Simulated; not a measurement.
# Timings for C10H24Ge: PBE, PBE0 and more

C10H24Ge has 35 atoms, and is taken here as neutral and with spin multiplicity 3, which need not be its ground state. A run at the PBE0-D4/def2-SVP level (292 basis functions) finished in 42 s, on 4 threads of an Intel Xeon Platinum 8488C (Sapphire Rapids). Every run below took under a minute.

Neighbour distances: Ge–C 1.98 to 1.99 Å, C–C 1.53 to 1.54 Å, C–H 1.11 Å. Single points, computed with an electronic-structure code. Settings: def2-SVP (292 functions); unrestricted; no search from other starts. Each one ran with 4 threads of an Intel Xeon Platinum 8488C (Sapphire Rapids).
- PBE-D4 (started from an earlier run): 27 s; energy −2470.87897 hartree
- r²SCAN-D4 (started from an earlier run): 44 s; energy −2471.47058 hartree
- PBE0-D4: 42 s; energy −2470.99930 hartree

No ratio to PBE-D4 is drawn for r²SCAN-D4 or PBE0-D4, because of different settings or a start from an earlier run.

The PBE0-D4 run was launched with `dft run in.yaml --threads 4 --pin off --events-out ev --progress --plain --max-ram 6963MiB`.

Each time is the wall time of a single run on a host shared with other jobs, which makes it rough. The times of the program are those of a development build of December 2026. The results hold for the settings shown, and need not be converged.
